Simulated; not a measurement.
# TiFe at 2 levels of theory: results, times and hardware

The system is a crystal of composition TiFe. A run at the r²SCAN level (4 atoms, 10×10×10 k mesh) needed 54 s, on 1 thread of an Arm Neoverse V2.

Cell: 4 atoms, space group Fd-3m, edges of 4.235 Å, angles of 60°, 13.42 Å³ per atom. Single points with forces, stress and populations, computed with an electronic-structure code. Settings: a 10×10×10 k mesh; spin-polarised. Each run used 1 thread of an Arm Neoverse V2.

| Method | Basis | Gap (eV) | Pressure (GPa) | Net moment (μB) | Wall time | Notes |
| --- | --- | --- | --- | --- | --- | --- |
| PBE | PAW, 420 eV | none | 0.0 | 2.28 | 62 s | also bands on a path, DOS, Bader charges and fields on a grid |
| r²SCAN | PAW, 500 eV | none | 3.7 | 2.46 | 54 s |  |

No ratio is drawn from the two times, since the runs differ in settings.

The r²SCAN run was launched with `dft run input.yaml --threads 1 --pin off --max-ram 2560MiB --backend cpu --events-out ev --progress --plain --runs-dir out`.

Each time is the wall time of a single run on a shared host, where other jobs can slow it. The times of the program are those of a development build of December 2026. With spin, its times can include a search for a lower state. Some runs may not have reached the lowest state. Results belong to these settings; their convergence is not shown here.
